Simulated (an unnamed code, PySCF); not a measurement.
# How long does B3LYP take for C7H7OS?

C7H7OS (SMILES C1=C(c2co[cH+]s2)CC1) has 16 atoms, and is taken here with a charge of +1 and with spin multiplicity 1. A TDDFT calculation at the B3LYP/def2-SVPD level (246 basis functions) took 55 s in PySCF, on 1 thread of an Arm Neoverse V2.

Neighbour distances: C–S 1.69 to 1.75 Å, C–O 1.29 to 1.33 Å, C–C 1.36 to 1.55 Å, C–H 1.07 to 1.09 Å. Single points, computed with the unnamed code. Each one ran with 4 threads of an Arm Neoverse V1.
- r²SCAN-D4 (def2-SVP, 165 functions; no search from other starts): energy −743.43093 hartree
- HF (STO-3G, 56 functions): energy −732.68931 hartree

Another geometry was used too. Neighbour distances: C–S 1.69 to 1.76 Å, C–O 1.29 to 1.33 Å, C–C 1.35 to 1.55 Å, C–H 1.08 to 1.09 Å. TDDFT calculation with polarisability, computed with PySCF 2.14.0 (with in-house routines). Settings: def2-SVPD (246 functions); density fitting. B3LYP (8 singlets and 3 triplets) took 55 s on 1 thread of an Arm Neoverse V2. Result: lowest singlet excitation 2.94 eV, HOMO–LUMO gap 3.45 eV.

The r²SCAN-D4/def2-SVP run was launched with `dft run input.yaml --threads 4 --pin off --max-ram 7830MiB --events-out events.jsonl --progress --plain --runs-dir runs`.

Each time is the wall time of a single run on a shared host, where other jobs can slow it. The unnamed code was a development build of December 2026. The results hold for the settings shown, and need not be converged.
